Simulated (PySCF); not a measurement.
# How long does PBE0 take for C6H12FN?

C6H12FN (SMILES FCCCC1CCN1) has 20 atoms, and is taken here as neutral and with spin multiplicity 1. An NMR calculation at the PBE0/pcSseg-1 level (196 basis functions) took 40 s in PySCF, on 1 thread of an Arm Neoverse V2. Every run below took under a minute.

Neighbour distances include: C–F 1.38 Å, C–N 1.47 Å, C–C 1.52 to 1.54 Å, N–H 1.01 Å. NMR calculations with field gradients, run with PySCF 2.14.0 (with in-house routines). Settings: density fitting. Hardware for each run: 1 thread of an Arm Neoverse V2.
- PW91 (cc-pVDZ, 172 functions): 26 s; mean C shielding 145.3 ppm, mean H shielding 29.03 ppm, HOMO–LUMO gap 5.56 eV
- PBE0 (pcSseg-1, 196 functions; also fields on a grid): 40 s; mean C shielding 138.6 ppm, mean H shielding 29.10 ppm, HOMO–LUMO gap 7.74 eV

No cost ratio is given, since the runs differ in settings.

Each time is the wall time of a single run on a host shared with other jobs, which makes it rough. The results hold for the settings shown, and need not be converged.
